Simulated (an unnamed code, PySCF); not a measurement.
# Timings for C2H11PSSi2: r²SCAN, CCSD(T) and more

C2H11PSSi2 (SMILES CC[SiH2]S[SiH2]P) has 17 atoms, and is taken here as neutral and with spin multiplicity 1. A run at the CCSD(T)/def2-SVP level (155 basis functions) finished in 24 s in the unnamed code, on 4 threads of an Arm Neoverse V1.

Neighbour distances include: Si–S 2.16 to 2.18 Å, Si–P 2.28 Å, Si–C 1.89 Å, C–C 1.53 Å. Single points, run with the unnamed code. Hardware for each run: 4 threads of an Arm Neoverse V1.
- MP2 (def2-TZVPP, 384 functions; 22 frozen orbitals): 11 s; energy −1399.35551 hartree, correlation energy −0.93810 hartree
- CCSD(T) (def2-SVP, 155 functions; 22 frozen orbitals): 24 s; energy −1398.73020 hartree, correlation energy −0.86289 hartree

No ratio is drawn from the two times, since the runs differ in settings.

Another geometry was used too. Neighbour distances include: Si–S 2.14 to 2.16 Å, Si–P 2.24 Å, Si–C 1.90 Å, C–C 1.53 Å. NMR calculation with field gradients, computed with PySCF 2.14.0 (with in-house routines). Settings: pcSseg-1 (185 functions); density fitting; PBE0. Result: mean C shielding 177.3 ppm, mean H shielding 29.13 ppm, HOMO–LUMO gap 7.08 eV.

Another geometry was used too. Neighbour distances include: Si–S 2.14 to 2.16 Å, Si–P 2.23 Å, Si–C 1.90 Å, C–C 1.53 Å. Single point, computed with the unnamed code. Settings: def2-SVP (155 functions); no search from other starts. r²SCAN-D4 took 2.3 s on 4 threads of an Arm Neoverse V1. Result: energy −1400.79155 hartree.

The CCSD(T)/def2-SVP run was launched with `dft run input.yaml --threads 4 --pin off --max-ram 7830MiB --events-out events.jsonl --progress --plain --runs-dir runs`.

Times are wall-clock times, each measured once on a shared host, where other jobs can slow it. The unnamed code was a development build of December 2026, and later builds may differ in speed. Unless noted, its times include a search for a lower state from other starts. The results hold for the settings shown, and need not be converged.
